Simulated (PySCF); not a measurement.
# How long does PBE0 take for C4H10GeSi?

C4H10GeSi (SMILES C#C[SiH2][GeH2][CH2]C) has 16 atoms, and is taken here as neutral and with spin multiplicity 1. A TDDFT calculation at the PBE0/def2-SVPD level (222 basis functions) took 26 s in PySCF, on 1 thread of an AMD EPYC 7R13 (Zen 3).

Neighbour distances include: Ge–Si 2.35 Å, Ge–C 1.99 Å, Si–C 1.85 Å, C–C 1.20 to 1.52 Å. TDDFT calculation with polarisability, computed with PySCF 2.14.0 (with in-house routines). Settings: def2-SVPD (222 functions); density fitting. PBE0 (6 singlets and 2 triplets) took 26 s on 1 thread of an AMD EPYC 7R13 (Zen 3). Result: lowest singlet excitation 6.02 eV, HOMO–LUMO gap 7.56 eV.

Neighbour distances include: Ge–Si 2.35 Å, Ge–C 1.99 Å, Si–C 1.85 Å, C–C 1.20 to 1.52 Å. NMR calculation, computed with PySCF 2.14.0 (with in-house routines). Settings: pcSseg-1 (183 functions); density fitting; continuum solvent, tetrahydrofuran. KT2 took 15 s on 1 thread of an Arm Neoverse V2. Result: mean C shielding 135.5 ppm, mean H shielding 29.02 ppm, HOMO–LUMO gap 5.56 eV.

Each time is the wall time of a single run on a host shared with other jobs, which makes it rough. Results belong to these settings; their convergence is not shown here.
